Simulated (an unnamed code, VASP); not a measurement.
The cost of calculations on Bi2O2BrCl

The system is a crystal of composition Bi2O2BrCl. A run at the HSE06 level (6 atoms, 4×4×2 k mesh) needed 51 s in the unnamed code, on 4 threads of an Arm Neoverse V1.

Cell: 6 atoms, space group P4mm, edges of 3.902, 3.902 and 7.766 Å, angles of 90°, 19.71 Å³ per atom. Single points with forces, stress and bands on a path, computed with the unnamed code. Settings: no spin polarisation. Each run used 4 threads of an Arm Neoverse V1.

Method  Basis        k mesh  Gap (eV)  Pressure (GPa)  Largest force (eV/Å)  Wall time
PBE     PAW, 420 eV  6×6×4   2.39      3.9             0.377                 8.4 s
r²SCAN  PAW, 500 eV  6×6×4   2.78      1.2             0.002                 8.4 s
HSE06   PAW, 420 eV  4×4×2   3.31      0.4             0.211                 51 s
PBE0    PAW, 420 eV  4×4×2   4.00      0.3             0.209                 50 s

No ratio to PBE is drawn for r²SCAN, HSE06 or PBE0, since the runs differ in settings.

The cell is the same as above. Single points with forces and stress, run with VASP 6.6.1.

Method   Basis                          k mesh  Gap (eV)  Pressure (GPa)  Largest force (eV/Å)  Hardware                                           Notes
PBE+SOC  PAW (Bi_d, Br, Cl, O), 600 eV  6×6×4   –         4.2             0.520                 4 MPI ranks, AMD EPYC 7R13 (Zen 3)                 noncollinear spin; also populations
r²SCAN   PAW (Bi_d, Br, Cl, O), 660 eV  4×4×2   2.78      1.5             0.112                 1 MPI rank, AMD EPYC 7R13 (Zen 3)                  no spin polarisation
PBE0     PAW (Bi_d, Br, Cl, O), 520 eV  4×4×2   4.04      0.3             0.132                 4 MPI ranks, Intel Xeon Platinum 8375C (Ice Lake)  no spin polarisation

Starting cell: 6 atoms, space group P4mm, edges of 3.920, 3.920 and 7.739 Å, angles of 90°, 19.82 Å³ per atom. Relaxations of cell and atoms, computed with the unnamed code. Settings: a 6×6×4 k mesh; no spin polarisation. Each one ran with 4 threads of an Arm Neoverse V1.

Method        Basis        Relaxed volume (Å³/atom)  Gap (eV)  Wall time  Notes
PBE-D4        PAW, 420 eV  19.81                     2.40      12 s
r²SCAN+rVV10  PAW, 500 eV  19.71                     2.75      62 s       also fields on a grid

No cost ratio is given, since the runs differ in settings.

The HSE06 run was launched with:
    dft run input.yaml --threads 4 --pin off --max-ram 5529MiB --backend cpu --events-out ev --progress --plain --runs-dir out

Times are wall-clock times, each measured once on a shared host, where other jobs can slow it. The unnamed code was a development build of December 2026, and later builds may differ in speed. Gaps are read on the k mesh, which can miss the band edges. Results belong to these settings; their convergence is not shown here.
